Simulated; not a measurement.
# The cost of calculations on GePH2

GePH2 has 4 atoms, and is taken here as neutral and with spin multiplicity 4, which need not be its ground state. A run at the CCSDT(Q)/cc-pVTZ level (105 basis functions) finished in 25 s, on one NVIDIA H100 GPU and 2 threads of an AMD EPYC 7R13 (Zen 3). Every run below took under a minute.

Neighbour distances: Ge–P 2.57 Å, P–H 1.42 Å. Single points, computed with an electronic-structure code. Settings: cc-pVTZ (105 functions); unrestricted.

| Method | Energy (hartree) | Correlation energy (hartree) | Wall time | Hardware | Notes |
| --- | --- | --- | --- | --- | --- |
| PBE | −2419.01424 | – | 2.9 s | 1 × NVIDIA H100 + 2 threads, AMD EPYC 7R13 (Zen 3) |  |
| r²SCAN | −2419.45450 | – | 2.3 s | 1 × NVIDIA H100 + 2 threads, AMD EPYC 7R13 (Zen 3) |  |
| HF | −2417.24698 | – | 6.5 s | 1 thread, AMD EPYC 7R13 (Zen 3) |  |
| B3LYP | −2419.55852 | – | 3.2 s | 1 × NVIDIA H100 + 2 threads, AMD EPYC 7R13 (Zen 3) |  |
| PBE0 | −2419.09883 | – | 3.1 s | 1 × NVIDIA H100 + 2 threads, AMD EPYC 7R13 (Zen 3) |  |
| ωB97M-V | −2419.34421 | – | 4.9 s | 1 × NVIDIA H100 + 2 threads, AMD EPYC 7R13 (Zen 3) |  |
| B2PLYP | −2418.95007 | – | 2.8 s | 1 × NVIDIA H100 + 2 threads, AMD EPYC 7R13 (Zen 3) | 19 frozen orbitals |
| RPA@PBE | −2417.63034 | −0.41765 | 4.3 s | 1 × NVIDIA H100 + 2 threads, AMD EPYC 7R13 (Zen 3) | 19 frozen orbitals |
| CCSD(T) | −2417.49467 | −0.24766 | 4.2 s | 1 × NVIDIA H100 + 2 threads, AMD EPYC 7R13 (Zen 3) | 19 frozen orbitals |
| CCSDT(Q) | −2417.49681 | −0.24980 | 25 s | 1 × NVIDIA H100 + 2 threads, AMD EPYC 7R13 (Zen 3) | 19 frozen orbitals |

No ratio to PBE is drawn for the higher levels, because of searches for a lower state. CCSDT(Q) lies 2.14 millihartree below CCSD(T).

Another geometry was used too. Neighbour distances: Ge–P 2.58 Å, P–H 1.43 to 1.49 Å. The geometry need not be a minimum. Single points, run with an electronic-structure code. Settings: cc-pVDZ (55 functions). Each run used 1 thread of an Intel Xeon 6975P-C (Granite Rapids).

| Method | Energy (hartree) | Correlation energy (hartree) | Wall time | Notes |
| --- | --- | --- | --- | --- |
| PBE | −2418.92934 | – | 1.1 s | unrestricted |
| MP2 | −2417.31691 | −0.16665 | 0.42 s | 19 frozen orbitals; restricted open-shell; no search from other starts |

No cost ratio is given, since the runs differ in settings.

The CCSDT(Q)/cc-pVTZ run was launched with `dft run in.yaml --threads 2 --pin off --events-out ev --progress --plain --max-ram 16896MiB --backend cuda --devices 0, --max-vram 18GiB`.

Each time is the wall time of a single run on a shared host, where other jobs can slow it. Other jobs may have used the GPU too. The program was a development build of December 2026, and later builds may differ in speed. Unless noted, its times include a search for a lower state from other starts. The results hold for the settings shown, and need not be converged.
